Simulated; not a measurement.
# How long does r²SCAN take for TiIn32O48?

The system is a supercell of composition TiIn32O48 with a charge of +3 per cell. A run at the r²SCAN level (81 atoms, 1×1×1 k mesh) needed 8.6 s, on one NVIDIA H100 GPU and 4 threads of an AMD EPYC 7R13 (Zen 3). Every run below took under ten seconds.

Cell: 81 atoms, edges of 10.289 Å, angles of 90°, 13.45 Å³ per atom. Single points with forces, computed with an electronic-structure code. Settings: a 1×1×1 k mesh; spin-polarised; total moment held. Hardware for each run: one NVIDIA H100 GPU and 4 threads of an AMD EPYC 7R13 (Zen 3).
- PBE (plane waves to 420 eV with PAW (an earlier set); started from an earlier run): 9.0 s; gap 0.04 eV, largest force 0.010 eV/Å, net moment 1.00 μB
- r²SCAN (plane waves to 500 eV with PAW (an earlier set)): 8.6 s; gap 0.05 eV, largest force 0.175 eV/Å, net moment 1.00 μB

No cost ratio is given, since the runs differ in settings.

Each time is the wall time of a single run on a host shared with other jobs, which makes it rough. Other jobs may have used the GPU too. The program was a development build of December 2026, and later builds may differ in speed. With spin, its times can include a search for a lower state. Gaps lie between the cell's highest filled and lowest empty level on the k mesh. Some runs may not have reached the lowest state. Results belong to these settings; their convergence is not shown here.
